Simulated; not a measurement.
# What PBE and RPA@PBE cost for C7H19GeN

C7H19GeN has 28 atoms, and is taken here as neutral and with spin multiplicity 1. A run at the RPA@PBE/def2-SVP level (239 basis functions) took 20 s, on 4 threads of an Intel Xeon Platinum 8259CL (Cascade Lake), building on an earlier run. Every run below took under a minute.

Neighbour distances include: Ge–N 1.85 Å, Ge–C 1.96 to 1.97 Å, C–N 1.45 Å, C–C 1.53 Å. Single points, computed with an electronic-structure code. Settings: no search from other starts. Each run used 4 threads of an Intel Xeon Platinum 8259CL (Cascade Lake).

| Method | Basis | Energy (hartree) | Correlation energy (hartree) | HOMO–LUMO gap (eV) | Wall time | Notes |
| --- | --- | --- | --- | --- | --- | --- |
| PBE-D4 | def2-SVP (239 functions) | −2408.68670 | – | 5.12 | 5.0 s | started from an earlier run |
| r²SCAN-D4 | def2-TZVP (410 functions) | −2409.86958 | – | 5.68 | 17 s | started from an earlier run |
| HF | STO-3G (77 functions) | −2378.48670 | – | 19.57 | 1.2 s |  |
| PBE0-D4 | def2-SVP (239 functions) | −2408.81165 | – | 7.38 | 10 s | started from an earlier run |
| B2PLYP | def2-SVP (239 functions) | −2408.67093 | – | – | 39 s | 17 frozen orbitals; also forces |
| MP2 | def2-SVP (239 functions) | −2406.89099 | −1.42527 | – | 11 s | 17 frozen orbitals; started from an earlier run |
| RPA@PBE | def2-SVP (239 functions) | −2407.72299 | −2.33389 | – | 20 s | 17 frozen orbitals; started from an earlier run |

No ratio to PBE-D4/def2-SVP is drawn for the higher levels, because of different settings or a start from an earlier run.

The RPA@PBE/def2-SVP run was launched with `dft run in.yaml --threads 4 --pin off --events-out ev --progress --plain --max-ram 6963MiB`.

Each time is the wall time of a single run on a shared host, where other jobs can slow it. The times of the program are those of a development build of December 2026. The results hold for the settings shown, and need not be converged.
